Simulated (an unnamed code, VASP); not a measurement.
# BaH2: results and run times by method

The system is a crystal of composition BaH2. A run at the G₀W₀@PBE level (3 atoms, 4×4×4 k mesh) took 32 s in the unnamed code, on one NVIDIA H100 GPU and 2 threads of an AMD EPYC 7R13 (Zen 3).

Cell: 3 atoms, space group Fm-3m, edges of 4.477 Å, angles of 60°, 21.14 Å³ per atom. Single points, computed with the unnamed code. Settings: no spin polarisation.

| Method | Basis | k mesh | Gap (eV) | Pressure (GPa) | Correlation energy (eV/atom) | Wall time | Hardware | Notes |
| --- | --- | --- | --- | --- | --- | --- | --- | --- |
| PBE | PAW, 420 eV | 6×6×6 | 1.39 | 0.0 | – | 0.61 s | 2 threads, Arm Neoverse V1 | also forces and stress |
| r²SCAN | PAW, 500 eV | 6×6×6 | 1.67 | 0.0 | – | 1.7 s | 2 threads, Arm Neoverse V1 | also forces and stress |
| HSE06 | PAW, 420 eV | 4×4×4 | 2.27 | −0.1 | – | 6.2 s | 4 threads, Arm Neoverse V1 | also forces, stress and fields on a grid |
| HSE06 | PAW, 420 eV | 6×6×6 | 2.27 | −0.2 | – | 20 s | 2 threads, Arm Neoverse V2 | also forces, stress, populations and fields on a grid |
| RPA@PBE | norm-conserving potentials, 980 eV | 4×4×4 | – | – | −5.750 | 27 s | 1 × NVIDIA H100 + 2 threads, AMD EPYC 7R13 (Zen 3) | response to 170 eV, extrapolated |
| G₀W₀@HSE06 | PAW, 420 eV | 4×4×4 | 3.59 | – | – | 54 s | 1 × NVIDIA H100 + 2 threads, AMD EPYC 7R13 (Zen 3) | 347 empty bands; screening to 180 eV; contour deformation |
| G₀W₀@PBE | PAW, 420 eV | 4×4×4 | 3.04 | – | – | 32 s | 1 × NVIDIA H100 + 2 threads, AMD EPYC 7R13 (Zen 3) | 674 empty bands; screening to 260 eV; contour deformation |
| G₀W₀@PBE0 | PAW, 420 eV | 4×4×4 | 3.84 | – | – | 53 s | 1 × NVIDIA H100 + 2 threads, AMD EPYC 7R13 (Zen 3) | 347 empty bands; screening to 180 eV; contour deformation |

No ratio to PBE is drawn for the higher levels, since the runs differ in hardware or settings. The gap is 0.88 eV wider with HSE06 (6×6×6 mesh) than with PBE. The 3.59 eV of G₀W₀@HSE06 is a quasiparticle gap; its starting point has 2.27 eV.

The starting cell is the same as above. Relaxations of cell and atoms, computed with VASP 6.6.1. Settings: no spin polarisation.

| Method | Basis | k mesh | Relaxed volume (Å³/atom) | Gap (eV) | Hardware |
| --- | --- | --- | --- | --- | --- |
| PBEsol | PAW (Ba_sv, H), 500 eV | 6×6×6 | 20.57 | 0.91 | 1 MPI rank, AMD EPYC 9R14 (Zen 4) |
| r²SCAN | PAW (Ba_sv, H), 550 eV | 6×6×6 | 21.46 | 1.52 | 1 MPI rank, Intel Xeon 6975P-C (Granite Rapids) |
| HSE06 | PAW (Ba_sv, H), 500 eV | 4×4×4 | 21.31 | 2.12 | 1 MPI rank, Intel Xeon 6975P-C (Granite Rapids) |

Each step of the HSE06 (VASP) run was launched with `mpirun -np 1 vasp_std > vasp.out`.

Times are wall-clock times, each measured once on a host shared with other jobs, which makes it rough. Other jobs may have used the GPU too. The times of the unnamed code are those of a development build of December 2026. Gaps are read on the k mesh, which can miss the band edges. The results hold for the settings shown, and need not be converged.
